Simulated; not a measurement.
# Timings for Si2H3BrF: LDA, CCSD(T) and more

Si2H3BrF (SMILES F[Si]([SiH3])Br) has 7 atoms, and is taken here as neutral and with spin multiplicity 2. A run at the CCSD(T)/def2-TZVPP level (205 basis functions) took 77 s, on 4 threads of an Intel Xeon 6975P-C (Granite Rapids).

Neighbour distances: Si–Br 2.23 Å, Si–Si 2.36 Å, Si–F 1.60 Å, Si–H 1.48 to 1.49 Å. Single points, run with an electronic-structure code. Settings: unrestricted. Hardware for each run: 4 threads of an Intel Xeon 6975P-C (Granite Rapids).

| Method | Basis | Energy (hartree) | Correlation energy (hartree) | Dipole (D) | Wall time | Notes |
| --- | --- | --- | --- | --- | --- | --- |
| LDA | def2-TZVPP (205 functions) | −3248.38248 | – | – | 0.85 s |  |
| BLYP-D4 | def2-TZVPP (205 functions) | −3254.93948 | – | – | 1.4 s |  |
| B97M-V | def2-TZVPP (205 functions) | −3254.26587 | – | – | 5.5 s |  |
| r²SCAN-D4 | def2-TZVPP (205 functions) | −3254.81000 | – | 1.54 | 3.0 s | also forces |
| HSE06-D4 | def2-TZVPP (205 functions) | −3254.27000 | – | – | 2.8 s |  |
| PBE0-D4 | def2-TZVPP (205 functions) | −3254.28306 | – | – | 2.6 s |  |
| r²SCAN0-D4 | def2-TZVPP (205 functions) | −3254.78809 | – | – | 4.2 s |  |
| B2PLYP | def2-TZVPP (205 functions) | −3254.23476 | – | – | 3.5 s | 20 frozen orbitals |
| MP2 | def2-QZVPP (376 functions) | −3252.78582 | −1.10338 | – | 13 s | 20 frozen orbitals |
| RPA@PBE | def2-TZVPP (205 functions) | −3252.75873 | −1.21524 | – | 2.6 s | 20 frozen orbitals |
| CCSD(T) | def2-TZVPP (205 functions) | −3252.41545 | −0.80542 | – | 77 s | 20 frozen orbitals |

No ratio to LDA/def2-TZVPP is drawn for the higher levels, because of different settings or searches for a lower state.

The CCSD(T)/def2-TZVPP run was launched with `dft run in.yaml --threads 4 --pin off --events-out ev --progress --plain --max-ram 10444MiB`.

Each time is the wall time of a single run on a host shared with other jobs, which makes it rough. The program was a development build of December 2026, and later builds may differ in speed. Unless noted, its times include a search for a lower state from other starts. Results belong to these settings; their convergence is not shown here.
